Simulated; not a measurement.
# What PBE and r²SCAN cost for Lu2IrRh

The system is a crystal of composition Lu2IrRh. A relaxation of cell and atoms at the r²SCAN level (4 atoms, 12×12×12 k mesh) needed 4.3 min, on 1 thread of an Arm Neoverse V1.

Starting cell: 4 atoms, space group Fm-3m, edges of 4.757 Å, angles of 60°, 19.02 Å³ per atom. Relaxations of cell and atoms, run with an electronic-structure code. Settings: a 12×12×12 k mesh; no spin polarisation.

| Method | Basis | Relaxed volume (Å³/atom) | Gap (eV) | Wall time | Hardware |
| --- | --- | --- | --- | --- | --- |
| PBE | PAW, 420 eV | 18.96 | none | 73 s | 1 thread, Arm Neoverse V2 |
| r²SCAN | PAW, 500 eV | 18.52 | none | 4.3 min | 1 thread, Arm Neoverse V1 |

No ratio is drawn from the two times, since the runs differ in hardware and settings.

The r²SCAN run was launched with `dft run input.yaml --threads 1 --pin off --max-ram 2560MiB --backend cpu --events-out ev --progress --plain --runs-dir out`.

Each time is the wall time of a single run on a host shared with other jobs, which makes it rough. The program was a development build of December 2026, and later builds may differ in speed. Results belong to these settings; their convergence is not shown here.
